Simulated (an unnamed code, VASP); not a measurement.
# The cost of calculations on Ta8C8

The system is a slab of composition Ta8C8. A relaxation of the atoms at the r²SCAN+rVV10 level (16 atoms, 16×12×1 k mesh) finished in 7.4 min in the unnamed code, on 4 threads of an Intel Xeon 6975P-C (Granite Rapids).

Starting cell: 16 atoms, edges of 3.150, 4.454 and 25.024 Å, angles of 90°. Relaxation of the atoms, run with the unnamed code. Further output: fields on a grid. Settings: plane waves to 500 eV with PAW (an earlier set); a 16×12×1 k mesh; no spin polarisation. r²SCAN+rVV10 took 7.4 min on 4 threads of an Intel Xeon 6975P-C (Granite Rapids). Result: no gap.

Another structure of this composition: 16 atoms, edges of 3.143, 4.444 and 24.999 Å, angles of 90°. Single point with forces, stress and fields on a grid, run with VASP 6.6.1. Settings: plane waves to 520 eV with PAW (C, Ta_pv); a 12×10×1 k mesh; no spin polarisation; PBE-D3(BJ). Result: no gap, largest force 0.039 eV/Å.

The r²SCAN+rVV10 run was launched with `dft run input.yaml --threads 4 --pin off --max-ram 10240MiB --backend cpu --events-out ev --progress --plain --runs-dir out`.

Each time is the wall time of a single run on a host shared with other jobs, which makes it rough. The unnamed code was a development build of December 2026, and later builds may differ in speed. The results hold for the settings shown, and need not be converged.
